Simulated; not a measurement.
# Timings for LiCd3: PBE and r²SCAN

The system is a crystal of composition LiCd3. A run at the r²SCAN level (4 atoms, 10×10×10 k mesh) needed 38 s, on 1 thread of an Arm Neoverse V1. Every run below took under five minutes.

Cell: 4 atoms, space group Fm-3m, edges of 4.804 Å, angles of 60°, 19.60 Å³ per atom. Single points with forces and stress, run with an electronic-structure code. Settings: a 10×10×10 k mesh; no spin polarisation.
- PBE (plane waves to 420 eV with PAW; also analysis of states): 2.9 min on 1 thread of an Arm Neoverse N1; no gap, pressure 1.9 GPa
- r²SCAN (plane waves to 500 eV with PAW; also Bader charges and fields on a grid): 38 s on 1 thread of an Arm Neoverse V1; no gap, pressure −0.1 GPa

No ratio is drawn from the two times, since the runs differ in hardware and settings.

The r²SCAN run was launched with `dft run input.yaml --threads 1 --pin off --max-ram 2560MiB --backend cpu --events-out ev --progress --plain --runs-dir out`.

Each time is the wall time of a single run on a shared host, where other jobs can slow it. The program was a development build of December 2026, and later builds may differ in speed. Results belong to these settings; their convergence is not shown here.
